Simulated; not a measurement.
# The cost of calculations on NiSi4

NiSi4 has 5 atoms, and is taken here with a charge of +1 and with spin multiplicity 2. A run at the CCSD(T)/def2-SVP level (103 basis functions) finished in 46 s, on 4 threads of an Arm Neoverse V1, building on an earlier run.

Neighbour distances: Ni–Si 2.34 to 2.39 Å, Si–Si 2.35 to 2.48 Å. Single points, run with an electronic-structure code. Settings: unrestricted; no search from other starts; started from an earlier run. Hardware for each run: 4 threads of an Arm Neoverse V1.

| Method | Basis | Energy (hartree) | Correlation energy (hartree) | Wall time | Notes |
| --- | --- | --- | --- | --- | --- |
| BLYP-D4 | def2-TZVP (193 functions) | −2666.17991 | – | 9.5 s |  |
| PBE-D4 | def2-TZVP (193 functions) | −2665.27234 | – | 7.0 s | also forces |
| r²SCAN-D4 | def2-TZVP (193 functions) | −2665.93238 | – | 35 s |  |
| PBE0-D4 | def2-TZVP (193 functions) | −2665.30951 | – | 31 s |  |
| r²SCANh-D4 | def2-TZVP (193 functions) | −2665.88433 | – | 51 s |  |
| ωB97X-V | def2-TZVP (193 functions) | −2665.63262 | – | 84 s |  |
| MP2 | def2-TZVP (193 functions) | −2663.26927 | −1.06937 | 19 s | 25 frozen orbitals |
| CCSD(T) | def2-SVP (103 functions) | −2662.40253 | −0.81568 | 46 s | 25 frozen orbitals |

No ratio to PBE-D4/def2-TZVP is drawn for the higher levels, since the runs differ in settings. ⟨S²⟩ of the unrestricted determinant reaches 1.86, against 0.75 for a pure spin state. The T1 diagnostic reaches 0.084, so coupled cluster is less dependable here than usual.

The CCSD(T)/def2-SVP run was launched with `dft run in.yaml --threads 4 --pin off --events-out ev --progress --plain --max-ram 8704MiB`.

Each time is the wall time of a single run on a shared host, where other jobs can slow it. The program was a development build of December 2026, and later builds may differ in speed. The results hold for the settings shown, and need not be converged.
